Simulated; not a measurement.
# BNH3S at 6 levels of theory: results, times and hardware

BNH3S (SMILES NB[S-]) has 6 atoms, and is taken here with a charge of −1 and with spin multiplicity 1. A run at the CCSD(T)/def2-TZVPPD level (176 basis functions) took 27 s, on 2 threads of an Arm Neoverse V2.

Neighbour distances: B–S 1.76 Å, B–N 1.43 Å, N–H 1.01 Å, B–H 1.22 Å. Single points, run with an electronic-structure code. Settings: def2-TZVPPD (176 functions). Hardware for each run: 2 threads of an Arm Neoverse V2.
- PBE-D4: 1.7 s; energy −479.47705 hartree
- r²SCAN-D4: 3.4 s; energy −479.67852 hartree
- B3LYP-D4: 2.3 s; energy −479.78862 hartree
- PBE0-D4: 2.3 s; energy −479.51630 hartree, HOMO–LUMO gap 3.80 eV
- ωB97M-V: 8.0 s; energy −479.69573 hartree
- CCSD(T) (7 frozen orbitals): 27 s; energy −479.10512 hartree, correlation energy −0.56117 hartree

At the same numerical settings on the same kind of machine, r²SCAN-D4 took about 2.0 times as long as PBE-D4, ωB97M-V about 4.8 times and CCSD(T) about 16 times.

The CCSD(T) run was launched with `dft run in.yaml --threads 2 --pin off --events-out ev --progress --plain --max-ram 4352MiB`.

Times are wall-clock times, each measured once on a shared host, where other jobs can slow it. The times of the program are those of a development build of December 2026. Unless noted, its times include a search for a lower state from other starts. The results hold for the settings shown, and need not be converged.
